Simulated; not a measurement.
# Ba6O5 at 3 levels of theory: results, times and hardware

Ba6O5 has 11 atoms, and is taken here as neutral and with spin multiplicity 1. A run at the PBE0-D4/def2-TZVP level (395 basis functions) needed 29 s, on 4 threads of an Arm Neoverse V1, building on an earlier run. Every run below took under a minute.

Neighbour distances: Ba–Ba 3.85 to 4.51 Å, Ba–O 2.30 to 2.71 Å. Single points, run with an electronic-structure code. Settings: def2-TZVP (395 functions); no search from other starts; core potential; started from an earlier run. Each one ran with 4 threads of an Arm Neoverse V1.

| Method | Energy (hartree) | HOMO–LUMO gap (eV) | Dipole (D) | Wall time | Notes |
| --- | --- | --- | --- | --- | --- |
| PBE-D4 | −529.57033 | 0.28 | 1.42 | 20 s | also forces |
| r²SCAN-D4 | −529.69489 | 0.29 | – | 34 s |  |
| PBE0-D4 | −529.38569 | 0.69 | – | 29 s |  |

No ratio to PBE-D4 is drawn for r²SCAN-D4 or PBE0-D4, since the runs differ in settings.

The PBE0-D4 run was launched with `dft run in.yaml --threads 4 --pin off --events-out ev --progress --plain --max-ram 6963MiB`.

Times are wall-clock times, each measured once on a host shared with other jobs, which makes it rough. The program was a development build of December 2026, and later builds may differ in speed. The results hold for the settings shown, and need not be converged.
